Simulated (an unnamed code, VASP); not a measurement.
How long does r²SCAN take for Mg3P4Te?

The system is a crystal of composition Mg3P4Te. A relaxation of cell and atoms at the r²SCAN+rVV10 level (8 atoms, 6×6×6 k mesh) finished in 55 min in VASP, with 1 MPI rank on an Intel Xeon.

Starting cell: 8 atoms, space group I4/mmm, edges of 6.564 Å, angles of 131.8°, 131.8° and 70.5°, 19.24 Å³ per atom. Relaxation of cell and atoms, computed with VASP 6.6.1. Settings: plane waves to 660 eV with PAW (Mg, P, Te); a 6×6×6 k mesh; no spin polarisation. r²SCAN+rVV10 took 55 min with 1 MPI rank on an Intel Xeon. Result: relaxed volume 19.34 Å³/atom, no gap.

The time of r²SCAN+rVV10 includes a first relaxation with PBE, which took 7.3 min.

Starting cell: 8 atoms, space group I4/mmm, edges of 7.370 Å, angles of 133.6°, 133.6° and 67.6°, 25.75 Å³ per atom. Relaxation of cell and atoms, computed with the unnamed code. Settings: plane waves to 420 eV with PAW; a 6×6×6 k mesh; no spin polarisation; PBEsol. Result: relaxed volume 19.24 Å³/atom, no gap.

Each step of the r²SCAN+rVV10 run was launched with:
    mpirun -np 1 vasp_std > vasp.out

Times are wall-clock times, each measured once on a host shared with other jobs, which makes it rough. The unnamed code was a development build of December 2026. Results belong to these settings; their convergence is not shown here.
